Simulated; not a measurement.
# How long does CCSD(T) take for C8H7Al?

C8H7Al (SMILES C#CC1=CC=[CH][AlH][CH]=C1) has 16 atoms, and is taken here as neutral and with spin multiplicity 1. A run at the CCSD(T)/def2-SVP level (165 basis functions) needed 48 s, on 4 threads of an Arm Neoverse V2.

Neighbour distances: Al–C 1.92 to 1.93 Å, C–C 1.21 to 1.46 Å, Al–H 1.58 Å, C–H 1.07 to 1.10 Å. Single points, run with an electronic-structure code. Each one ran with 4 threads of an Arm Neoverse V2.

| Method | Basis | Energy (hartree) | Correlation energy (hartree) | Wall time | Notes |
| --- | --- | --- | --- | --- | --- |
| MP2 | def2-TZVPP (388 functions) | −550.24618 | −1.31501 | 14 s | 13 frozen orbitals |
| CCSD(T) | def2-SVP (165 functions) | −549.71109 | −1.19844 | 48 s | 13 frozen orbitals |

No ratio is drawn from the two times, since the runs differ in settings.

Another geometry was used too. Neighbour distances: Al–C 1.96 Å, C–C 1.20 to 1.46 Å, Al–H 1.55 Å, C–H 1.05 to 1.09 Å. Single point, run with an electronic-structure code. Settings: def2-SVP (165 functions); no search from other starts. r²SCAN-D4 took 2.0 s on 4 threads of an Arm Neoverse V2. Result: energy −550.83845 hartree.

The CCSD(T)/def2-SVP run was launched with `dft run input.yaml --threads 4 --pin off --max-ram 7830MiB --events-out events.jsonl --progress --plain --runs-dir runs`.

Each time is the wall time of a single run on a host shared with other jobs, which makes it rough. The times of the program are those of a development build of December 2026. Unless noted, its times include a search for a lower state from other starts. The results hold for the settings shown, and need not be converged.
